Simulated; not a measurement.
# Timings for C7H8OSi: PBE0 and MP2

C7H8OSi has 17 atoms, and is taken here with a charge of +1 and with spin multiplicity 2. A run at the MP2/x2c-SVPall level (170 basis functions) took 14 s, on 8 threads of an Intel Xeon Platinum 8488C (Sapphire Rapids). Every run below took under a minute.

Neighbour distances include: Si–O 1.71 Å, Si–C 1.85 Å, C–O 1.34 Å, C–C 1.34 to 1.53 Å. Single point, computed with an electronic-structure code. Settings: def2-SVPD (251 functions); unrestricted. PBE0 took 6.6 s on 8 threads of an Intel Xeon Platinum 8488C (Sapphire Rapids). Result: energy −635.09896 hartree.

Another geometry was used too. Neighbour distances include: Si–O 1.73 Å, Si–C 1.87 Å, C–O 1.42 Å, C–C 1.36 to 1.57 Å. Single point, run with an electronic-structure code. Settings: x2c-SVPall (170 functions); unrestricted. MP2 (13 frozen orbitals) took 14 s on 8 threads of an Intel Xeon Platinum 8488C (Sapphire Rapids). Result: energy −634.74341 hartree, correlation energy −1.14020 hartree.

⟨S²⟩ of the unrestricted determinant reaches 1.02, against 0.75 for a pure spin state.

The MP2/x2c-SVPall run was launched with `dft run in.yaml --threads 8 --pin off --max-ram 17400MiB --events-out events.jsonl --progress --plain --runs-dir runs`.

Times are wall-clock times, each measured once on a shared host, where other jobs can slow it. The times of the program are those of a development build of December 2026. Unless noted, its times include a search for a lower state from other starts. The results hold for the settings shown, and need not be converged.
